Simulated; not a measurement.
# The cost of calculations on Zr6O11

The system is a crystal of composition Zr6O11. A run at the r²SCAN level (17 atoms, 8×8×2 k mesh) needed 48 s, on 4 threads of an Intel Xeon 6975P-C (Granite Rapids). Every run below took under a minute.

Cell: 17 atoms, space group Pmm2, edges of 3.634, 3.637 and 15.778 Å, angles of 90°, 12.27 Å³ per atom. Single points with forces and stress, computed with an electronic-structure code. Settings: no spin polarisation.
- PBE (plane waves to 500 eV with PAW; 8×8×2 mesh; also Bader charges and fields on a grid): 44 s on 4 threads of an Intel Xeon 6975P-C (Granite Rapids); gap 0.41 eV, pressure −3.8 GPa, largest force 0.239 eV/Å
- PBEsol (plane waves to 420 eV with PAW; 6×6×1 mesh): 6.6 s on 4 threads of an Intel Xeon at 2.7 GHz; gap 0.33 eV, pressure −10.1 GPa, largest force 0.409 eV/Å
- r²SCAN (plane waves to 500 eV with PAW; 8×8×2 mesh; also Bader charges and fields on a grid): 48 s on 4 threads of an Intel Xeon 6975P-C (Granite Rapids); gap 0.64 eV, pressure −7.4 GPa, largest force 0.287 eV/Å

No ratio to PBE is drawn for r²SCAN, since the runs differ in settings. The gap is 0.23 eV wider with r²SCAN than with PBE.

The r²SCAN run was launched with `dft run input.yaml --threads 4 --pin off --max-ram 8192MiB --backend cpu --events-out ev --progress --plain --runs-dir out`.

Each time is the wall time of a single run on a shared host, where other jobs can slow it. The times of the program are those of a development build of December 2026. Gaps are read on the k mesh, which can miss the band edges. Results belong to these settings; their convergence is not shown here.
